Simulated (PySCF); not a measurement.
The cost of calculations on C8H11P

C8H11P (SMILES C#CCP1CCC=C1C) has 20 atoms, and is taken here as neutral and with spin multiplicity 1. An NMR calculation at the PBE0/pcSseg-1 level (215 basis functions) took 37 s in PySCF, on 1 thread of an Arm Neoverse V2. Every run below took under a minute.

Neighbour distances: C–P 1.85 to 1.89 Å, C–C 1.21 to 1.53 Å, C–H 1.07 to 1.11 Å. NMR calculations, run with PySCF 2.14.0 (with in-house routines). Settings: pcSseg-1 (215 functions); density fitting. Hardware for each run: 1 thread of an Arm Neoverse V2.

Method   Mean C shielding (ppm)  Mean H shielding (ppm)  HOMO–LUMO gap (eV)  Wall time  Notes
PBE0     113.5                   28.58                   6.47                37 s       continuum solvent, methanol
ωB97X-D  114.0                   28.95                   9.96                46 s

No ratio is drawn from the two times, since the runs differ in settings.

Times are wall-clock times, each measured once on a host shared with other jobs, which makes it rough. Results belong to these settings; their convergence is not shown here.
